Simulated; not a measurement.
# How long does HSE06 take for AgGa63As64?

The system is a supercell of composition AgGa63As64 with a charge of −1 per cell. A run at the HSE06 level (128 atoms, 1×1×1 shifted k mesh) took 15 min, on one NVIDIA GB300 GPU and 8 threads of an Arm Neoverse V2.

Cell: 128 atoms, edges of 16.009 Å, angles of 60°, 22.67 Å³ per atom. Single point with forces, populations and analysis of states, computed with an electronic-structure code. Settings: plane waves to 420 eV with PAW; a 1×1×1 shifted k mesh; spin-polarised; symmetry off. HSE06 took 15 min on one NVIDIA GB300 GPU and 8 threads of an Arm Neoverse V2. Result: largest force 0.348 eV/Å.

At one k point in this cell, the results of HSE06 may be off.

Starting cell: 128 atoms, edges of 16.009 Å, angles of 60°, 22.67 Å³ per atom. Its atoms' positions may differ from those above. Relaxation of the atoms, run with an electronic-structure code. Further output: populations. Settings: plane waves to 420 eV with PAW; a 1×1×1 shifted k mesh; spin-polarised; symmetry off. PBEsol took 38 s on one NVIDIA GB300 GPU and 8 threads of an Arm Neoverse V2. Result: gap 0.02 eV, net moment 0.99 μB.

The HSE06 run was launched with `dft run in.yaml --threads 8 --pin off --max-ram 118750MiB --runs-dir r --events-out ev --progress --plain --backend cuda --devices 0,`.

Times are wall-clock times, each measured once on a shared host, where other jobs can slow it. Other jobs may have used the GPU too. The program was a development build of December 2026, and later builds may differ in speed. With spin, its times can include a search for a lower state. Gaps lie between the cell's highest filled and lowest empty level on the k mesh. The results hold for the settings shown, and need not be converged.
